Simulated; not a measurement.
# The cost of calculations on C2H5Mg

C2H5Mg (SMILES [CH2-][Mg][CH3]) has 8 atoms, and is taken here with a charge of −1 and with spin multiplicity 1. A run at the CCSD(T)/def2-TZVPPD level (194 basis functions) finished in 93 s, on 2 threads of an Intel Xeon Platinum 8259CL (Cascade Lake).

Neighbour distances: Mg–C 1.99 to 2.15 Å, C–H 1.10 Å. Single points, computed with an electronic-structure code. Settings: def2-TZVPPD (194 functions). Each one ran with 2 threads of an Intel Xeon Platinum 8259CL (Cascade Lake).

| Method | Energy (hartree) | Correlation energy (hartree) | HOMO–LUMO gap (eV) | Wall time | Notes |
| --- | --- | --- | --- | --- | --- |
| PBE-D4 | −279.02955 | – | – | 4.6 s |  |
| r²SCAN-D4 | −279.18409 | – | – | 6.5 s |  |
| B3LYP-D4 | −279.30335 | – | – | 5.5 s |  |
| PBE0-D4 | −279.05409 | – | 2.26 | 5.5 s |  |
| ωB97M-V | −279.19509 | – | – | 15 s |  |
| CCSD(T) | −278.82854 | −0.65062 | – | 93 s | 3 frozen orbitals |

With matching settings and hardware, r²SCAN-D4 took about 1.4 times as long as PBE-D4, ωB97M-V about 3.3 times and CCSD(T) about 20 times. No ratio to PBE-D4 is drawn for PBE0-D4, because of possibly different loads on the hosts. The highest filled level lies above zero in at least one run, where the extra charge is then held only by the finite basis.

Neighbour distances at the start: Mg–C 2.05 to 2.31 Å, C–H 1.11 to 1.14 Å. Geometry optimisations, run with an electronic-structure code.

| Method | Basis | Energy (hartree) | Wall time | Hardware |
| --- | --- | --- | --- | --- |
| r²SCAN-D4 | def2-SVP (71 functions) | −279.00883 | 54 s | 1 thread, Arm Neoverse N1 |
| PBE0-D4 | def2-TZVPD (154 functions) | −279.05233 | 51 s | 2 threads, Intel Xeon Platinum 8259CL (Cascade Lake) |

No ratio is drawn from the two times, since the runs differ in hardware and settings.

The CCSD(T)/def2-TZVPPD run was launched with `dft run in.yaml --threads 2 --pin off --events-out ev --progress --plain --max-ram 4352MiB`.

Each time is the wall time of a single run on a host shared with other jobs, which makes it rough. The program was a development build of December 2026, and later builds may differ in speed. Unless noted, its times include a search for a lower state from other starts. The results hold for the settings shown, and need not be converged.
